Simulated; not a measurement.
# The cost of calculations on C2H5ClOSSi

C2H5ClOSSi (SMILES CSC1O[SiH]1Cl) has 11 atoms, and is taken here as neutral and with spin multiplicity 1. A run at the CCSD(T)/def2-TZVPP level (289 basis functions) took 5.9 min, on 4 threads of an Arm Neoverse V1.

Neighbour distances include: Si–Cl 2.03 Å, C–S 1.75 to 1.80 Å, Si–O 1.64 Å, Si–C 1.80 Å. Single points, run with an electronic-structure code. Hardware for each run: 4 threads of an Arm Neoverse V1.

| Method | Basis | Energy (hartree) | Correlation energy (hartree) | HOMO–LUMO gap (eV) | Dipole (D) | Wall time | Notes |
| --- | --- | --- | --- | --- | --- | --- | --- |
| PBE-D4 | def2-TZVPP (289 functions) | −1301.78998 | – | 4.34 | 0.65 | 3.5 s | also forces |
| r²SCAN-D4 | def2-TZVPP (289 functions) | −1302.30722 | – | 4.84 | 0.65 | 7.0 s | also forces |
| PBE0-D4 | def2-TZVPP (289 functions) | −1301.89168 | – | 6.39 | – | 5.0 s |  |
| ωB97M-V | def2-TZVPP (289 functions) | −1302.34746 | – | 10.38 | 0.63 | 17 s | also forces |
| ωB97X-V | def2-TZVPP (289 functions) | −1302.24729 | – | 10.81 | – | 12 s |  |
| B2PLYP | def2-TZVPP (289 functions) | −1301.97066 | – | – | – | 8.0 s | 18 frozen orbitals |
| MP2 | def2-QZVPP (531 functions) | −1300.78239 | −1.13937 | – | – | 33 s | 18 frozen orbitals |
| CCSD(T) | def2-TZVPP (289 functions) | −1300.75875 | −1.15643 | – | – | 5.9 min | 18 frozen orbitals |

On like hardware and at like settings, r²SCAN-D4/def2-TZVPP took about 2.0 times as long as PBE-D4/def2-TZVPP, and ωB97M-V/def2-TZVPP about 4.8 times. No ratio to PBE-D4/def2-TZVPP is drawn for the other higher levels, since the runs differ in settings.

The CCSD(T)/def2-TZVPP run was launched with `dft run in.yaml --threads 4 --pin off --events-out ev --progress --plain --max-ram 10444MiB`.

Each time is the wall time of a single run on a host shared with other jobs, which makes it rough. The program was a development build of December 2026, and later builds may differ in speed. Unless noted, its times include a search for a lower state from other starts. The results hold for the settings shown, and need not be converged.
